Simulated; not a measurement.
# How long does PBE0 take for Al4Te5?

Al4Te5 has 9 atoms, and is taken here with a charge of −1 and with spin multiplicity 2. A run at the PBE0-D4/def2-SVP level (202 basis functions) finished in 25 s, on 4 threads of an Arm Neoverse V2.

Neighbour distances: Al–Te 2.50 to 2.74 Å, Al–Al 2.59 to 2.80 Å. Single points, run with an electronic-structure code. Settings: unrestricted; core potential. Each one ran with 4 threads of an Arm Neoverse V2.

| Method | Basis | Energy (hartree) | Wall time | Notes |
| --- | --- | --- | --- | --- |
| PBE-D4 | def2-SVP (202 functions) | −2309.45001 | 12 s | no search from other starts; started from an earlier run |
| r²SCAN | def2-mTZVP (268 functions) | −2310.76869 | 85 s |  |
| BHLYP-D4 | def2-SVP (202 functions) | −2309.72303 | 24 s | no search from other starts; started from an earlier run |
| PBE0-D4 | def2-SVP (202 functions) | −2309.63265 | 25 s | no search from other starts |

No ratio to PBE-D4/def2-SVP is drawn for r²SCAN/def2-mTZVP, BHLYP-D4/def2-SVP or PBE0-D4/def2-SVP, because of different settings or a start from an earlier run.

The PBE0-D4/def2-SVP run was launched with `dft run in.yaml --threads 4 --pin off --events-out ev --progress --plain --max-ram 6963MiB`.

Each time is the wall time of a single run on a host shared with other jobs, which makes it rough. The program was a development build of December 2026, and later builds may differ in speed. Unless noted, its times include a search for a lower state from other starts. The results hold for the settings shown, and need not be converged.
